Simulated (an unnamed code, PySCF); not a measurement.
# How long does CCSD(T) take for C3H4O2S?

C3H4O2S (SMILES O=S1(=O)C=CC1) has 10 atoms, and is taken here as neutral and with spin multiplicity 1. A run at the CCSD(T)/def2-TZVPP level (253 basis functions) took 2.5 min in the unnamed code, on 4 threads of an Arm Neoverse V2. Every run below took under five minutes.

Neighbour distances: S–O 1.43 Å, C–S 1.77 to 1.82 Å, C–C 1.33 to 1.51 Å, C–H 1.08 to 1.09 Å. Single points, run with the unnamed code. Hardware for each run: 4 threads of an Arm Neoverse V2.

| Method | Basis | Energy (hartree) | Correlation energy (hartree) | HOMO–LUMO gap (eV) | Dipole (D) | Wall time | Notes |
| --- | --- | --- | --- | --- | --- | --- | --- |
| BLYP-D4 | def2-TZVPP (253 functions) | −665.36456 | – | 4.88 | – | 1.8 s |  |
| revPBE-D4 | def2-TZVPP (253 functions) | −665.30291 | – | 4.91 | – | 1.8 s |  |
| B97M-V | def2-TZVPP (253 functions) | −665.27922 | – | 5.49 | – | 7.5 s |  |
| r²SCAN-D4 | def2-TZVPP (253 functions) | −665.25957 | – | 5.36 | 4.67 | 4.2 s | also forces |
| HSE06-D4 | def2-TZVPP (253 functions) | −664.97128 | – | 6.47 | – | 2.8 s |  |
| PBE0-D4 | def2-TZVPP (253 functions) | −664.99202 | – | 7.25 | – | 2.6 s |  |
| ωB97X-V | def2-TZVPP (253 functions) | −665.27205 | – | 11.88 | – | 6.5 s |  |
| PBE-QIDH | def2-TZVPP (253 functions) | −664.85743 | – | – | – | 5.5 s | 10 frozen orbitals |
| MP2 | def2-QZVPP (475 functions) | −664.47067 | −1.22314 | – | – | 19 s | 10 frozen orbitals |
| RPA@PBE | def2-TZVPP (253 functions) | −664.91101 | −1.77125 | – | – | 5.5 s | 10 frozen orbitals |
| CCSD(T) | def2-TZVPP (253 functions) | −664.42966 | −1.20806 | – | – | 2.5 min | 10 frozen orbitals |

On like hardware and at like settings, PBE-QIDH/def2-TZVPP took about 3.1 times as long as BLYP-D4/def2-TZVPP, RPA@PBE/def2-TZVPP about 3.1 times and CCSD(T)/def2-TZVPP about 85 times. No ratio to BLYP-D4/def2-TZVPP is drawn for r²SCAN-D4/def2-TZVPP or MP2/def2-QZVPP, since the runs differ in settings.

Another geometry was used too. Neighbour distances: S–O 1.43 Å, C–S 1.81 to 1.86 Å, C–C 1.32 to 1.49 Å, C–H 1.07 to 1.09 Å. No bond of normal length joins C3H3O2S and H, which come within 2.39 Å. The geometry need not be a minimum. Single points, computed with PySCF 2.14.0. Settings: def2-SVP (108 functions). Each run used 1 thread of an Intel Xeon at 2.7 GHz.

| Method | Energy (hartree) | HOMO–LUMO gap (eV) | Dipole (D) | Notes |
| --- | --- | --- | --- | --- |
| ωB97X | −664.64137 | 7.63 | 4.84 |  |
| B2PLYP | −664.32994 | – | – | 10 frozen orbitals |

The CCSD(T)/def2-TZVPP run was launched with `dft run in.yaml --threads 4 --pin off --events-out ev --progress --plain --max-ram 10444MiB`.

Times are wall-clock times, each measured once on a shared host, where other jobs can slow it. The unnamed code was a development build of December 2026, and later builds may differ in speed. Unless noted, its times include a search for a lower state from other starts. Results belong to these settings; their convergence is not shown here.
